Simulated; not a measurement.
# How long does CCSD(T) take for CH2BFSi?

CH2BFSi has 6 atoms, and is taken here as neutral and with spin multiplicity 1. A run at the CCSD(T)/def2-TZVPP level (163 basis functions) finished in 22 s, on 2 threads of an Arm Neoverse V2.

Neighbour distances include: Si–F 1.62 Å, Si–C 1.87 Å, B–C 1.37 Å, C–H 1.08 Å. Single points, run with an electronic-structure code. Settings: def2-TZVPP (163 functions). Each run used 2 threads of an Arm Neoverse V2.
- PBE-D4: 1.4 s; energy −453.20918 hartree
- r²SCAN-D4: 2.9 s; energy −453.43060 hartree
- B3LYP-D4: 1.9 s; energy −453.57862 hartree
- PBE0-D4: 1.8 s; energy −453.23925 hartree, HOMO–LUMO gap 4.83 eV
- ωB97M-V: 6.5 s; energy −453.47597 hartree
- CCSD(T) (8 frozen orbitals): 22 s; energy −452.78793 hartree, correlation energy −0.64780 hartree

With matching settings and hardware, r²SCAN-D4 took about 2.1 times as long as PBE-D4, ωB97M-V about 4.8 times and CCSD(T) about 16 times.

The CCSD(T) run was launched with `dft run in.yaml --threads 2 --pin off --events-out ev --progress --plain --max-ram 4352MiB`.

Times are wall-clock times, each measured once on a host shared with other jobs, which makes it rough. The times of the program are those of a development build of December 2026. Unless noted, its times include a search for a lower state from other starts. The results hold for the settings shown, and need not be converged.
